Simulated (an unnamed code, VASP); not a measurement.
What r²SCAN cost for ZrGa

The system is a crystal of composition ZrGa. A relaxation of cell and atoms at the r²SCAN level (2 atoms, 6×6×6 k mesh) took 92 s in the unnamed code, on 1 thread of an Intel Xeon Platinum 8259CL (Cascade Lake).

Starting cell: 2 atoms, space group P-6m2, edges of 3.510, 3.510 and 3.423 Å, angles of 90°, 90° and 120°, 18.26 Å³ per atom. Relaxation of cell and atoms, run with the unnamed code. Settings: plane waves to 500 eV with PAW; a 6×6×6 k mesh; no spin polarisation. r²SCAN took 92 s on 1 thread of an Intel Xeon Platinum 8259CL (Cascade Lake). Result: relaxed volume 20.02 Å³/atom, no gap.

Starting cell: 2 atoms, space group P-6m2, edges of 2.946, 2.946 and 4.640 Å, angles of 90°, 90° and 120°, 17.43 Å³ per atom. Relaxation of cell and atoms, computed with VASP 6.6.1. Settings: plane waves to 500 eV with PAW (Ga_d, Zr_sv); a 9×9×4 k mesh; no spin polarisation; PBE. Result: relaxed volume 20.03 Å³/atom, no gap.

The r²SCAN run was launched with:
    dft run input.yaml --threads 1 --pin off --max-ram 2560MiB --backend cpu --events-out ev --progress --plain --runs-dir out

Each time is the wall time of a single run on a shared host, where other jobs can slow it. The unnamed code was a development build of December 2026, and later builds may differ in speed. Results belong to these settings; their convergence is not shown here.
